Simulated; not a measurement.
# How long does PBE0 take for C10H4Cl3F17Si?

C10H4Cl3F17Si has 35 atoms, and is taken here with a charge of −1 and with spin multiplicity 2. A run at the PBE0-D4/def2-TZVP level (1009 basis functions) took 25 s, on one NVIDIA H100 GPU and 2 threads of an AMD EPYC 7R13 (Zen 3). Every run below took under a minute.

Neighbour distances include: Si–Cl 2.06 to 2.07 Å, Si–C 1.88 Å, C–F 1.34 to 1.37 Å, C–C 1.52 to 1.57 Å. Single points, computed with an electronic-structure code. Settings: def2-TZVP (1009 functions); unrestricted; no search from other starts; density fitting. Hardware for each run: one NVIDIA H100 GPU and 2 threads of an AMD EPYC 7R13 (Zen 3).

| Method | Energy (hartree) | Wall time | Notes |
| --- | --- | --- | --- |
| PBE-D4 | −3749.28926 | 12 s | started from an earlier run |
| B97M-V | −3750.97912 | 27 s | started from an earlier run |
| PBE0-D4 | −3749.40352 | 25 s |  |

No ratio to PBE-D4 is drawn for B97M-V or PBE0-D4, because of different settings or a start from an earlier run. The highest filled level lies above zero in at least one run, where the extra charge is then held only by the finite basis.

The PBE0-D4 run was launched with `dft run in.yaml --threads 2 --pin off --events-out ev --progress --plain --max-ram 22528MiB --backend cuda --devices 0, --max-vram 18GiB`.

Times are wall-clock times, each measured once on a host shared with other jobs, which makes it rough. Other jobs may have used the GPU too. The times of the program are those of a development build of December 2026. Results belong to these settings; their convergence is not shown here.
